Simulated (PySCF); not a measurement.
# How long does M06-2X take for C3H5O3?

C3H5O3 (SMILES [CH2]OCOC=O) has 11 atoms, and is taken here as neutral and with spin multiplicity 2. A run at the M06-2X/def2-TZVP level (216 basis functions) took 34 s in PySCF, on 1 thread of an Arm Neoverse V2. Every run below took under a minute.

Neighbour distances: C–O 1.19 to 1.44 Å, C–H 1.07 to 1.10 Å. Single points, run with PySCF 2.14.0 (with in-house routines). Settings: unrestricted; density fitting. Each one ran with 1 thread of an Arm Neoverse V2.

| Method | Basis | Energy (hartree) | Dipole (D) | Wall time |
| --- | --- | --- | --- | --- |
| M06 | def2-SVP (109 functions) | −342.47413 | 1.61 | 5.9 s |
| M06-2X | def2-TZVP (216 functions) | −342.92310 | 1.64 | 34 s |

No cost ratio is given, since the runs differ in settings.

Times are wall-clock times, each measured once on a shared host, where other jobs can slow it. Results belong to these settings; their convergence is not shown here.
